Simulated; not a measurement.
# Timings for Si32C31PH: r²SCAN and HSE06

The system is a supercell of composition Si32C31PH with a charge of +1 per cell. A run at the HSE06 level (65 atoms, 1×1×1 shifted k mesh) took 31 s, on one NVIDIA GB300 GPU and 8 threads of an Arm Neoverse V2. Every run below took under a minute.

Cell: 65 atoms, edges of 8.714 Å, angles of 90°, 10.18 Å³ per atom. Single points with forces, populations and analysis of states, computed with an electronic-structure code. Settings: a 1×1×1 shifted k mesh; spin-polarised; symmetry off. Each one ran with one NVIDIA GB300 GPU and 8 threads of an Arm Neoverse V2.

| Method | Basis | Gap (eV) | Largest force (eV/Å) | Net moment (μB) | Wall time |
| --- | --- | --- | --- | --- | --- |
| r²SCAN | PAW, 500 eV | 0.98 | 0.200 | 1.00 | 7.5 s |
| HSE06 | PAW, 420 eV | – | 0.099 | – | 31 s |

No ratio is drawn from the two times, since the runs differ in settings. At one k point in this cell, the results of HSE06 may be off.

The HSE06 run was launched with `dft run in.yaml --threads 8 --pin off --max-ram 76000MiB --runs-dir r --events-out ev --progress --plain --backend cuda --devices 0,`.

Times are wall-clock times, each measured once on a host shared with other jobs, which makes it rough. Other jobs may have used the GPU too. The times of the program are those of a development build of December 2026. With spin, its times can include a search for a lower state. Gaps lie between the cell's highest filled and lowest empty level on the k mesh. The 1×1×1 mesh is coarse, and a denser one would cost more. Results belong to these settings; their convergence is not shown here.
